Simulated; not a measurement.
Timings for GaSi15C15: PBE, HSE06 and more

The system is a supercell of composition GaSi15C15 with a charge of −1 per cell. A run at the HSE06 level (31 atoms, 1×1×1 shifted k mesh) took 26 s, on 8 threads of an Intel Xeon Platinum 8488C (Sapphire Rapids), building on an earlier run.

Cell: 31 atoms, edges of 6.188, 6.188 and 10.129 Å, angles of 90°, 90° and 120°, 10.83 Å³ per atom. Single points with forces, run with an electronic-structure code. Settings: a 1×1×1 shifted k mesh; spin-polarised; total moment held. Each run used 8 threads of an Intel Xeon Platinum 8488C (Sapphire Rapids).

Method  Basis                         Gap (eV)  Largest force (eV/Å)  Net moment (μB)  Wall time  Notes
PBE     PAW (an earlier set), 550 eV  0.10      0.011                 2.00             3.4 s
r²SCAN  PAW (an earlier set), 500 eV  0.60      0.198                 2.00             5.6 s
HSE06   PAW (an earlier set), 420 eV  –         0.252                 –                26 s       started from an earlier run; also populations, field gradients and analysis of states

No ratio to PBE is drawn for r²SCAN or HSE06, since the runs differ in settings. At one k point in this cell, the results of HSE06 may be off.

The HSE06 run was launched with:
    dft run input.yaml --threads 8 --pin off --max-ram 19783MiB --backend cpu --events-out ev --progress --plain --runs-dir out

Each time is the wall time of a single run on a host shared with other jobs, which makes it rough. The times of the program are those of a development build of December 2026. With spin, its times can include a search for a lower state. Gaps lie between the cell's highest filled and lowest empty level on the k mesh. The 1×1×1 mesh is coarse, and a denser one would cost more. Results belong to these settings; their convergence is not shown here.
